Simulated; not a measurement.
# How long does r²SCAN take for GaSb3?

The system is a crystal of composition GaSb3. A run at the r²SCAN level (4 atoms, 8×8×8 k mesh) took 7.5 s, on 1 thread of an Intel Xeon 6975P-C (Granite Rapids). Every run below took under a minute.

Cell: 4 atoms, space group Im-3m, edges of 5.230 Å, angles of 109.5°, 27.53 Å³ per atom. Single points with forces and stress, computed with an electronic-structure code. Settings: an 8×8×8 k mesh; no spin polarisation.

| Method | Basis | Gap (eV) | Pressure (GPa) | Wall time | Hardware | Notes |
| --- | --- | --- | --- | --- | --- | --- |
| PBE | PAW, 420 eV | none | 0.0 | 46 s | 1 thread, Arm Neoverse V2 | also bands on a path, DOS, Bader charges, populations and fields on a grid |
| r²SCAN | PAW, 500 eV | none | −1.5 | 7.5 s | 1 thread, Intel Xeon 6975P-C (Granite Rapids) |  |

No cost ratio is given, since the runs differ in hardware and settings.

The r²SCAN run was launched with `dft run input.yaml --threads 1 --pin off --max-ram 2560MiB --backend cpu --events-out ev --progress --plain --runs-dir out`.

Each time is the wall time of a single run on a host shared with other jobs, which makes it rough. The program was a development build of December 2026, and later builds may differ in speed. The results hold for the settings shown, and need not be converged.
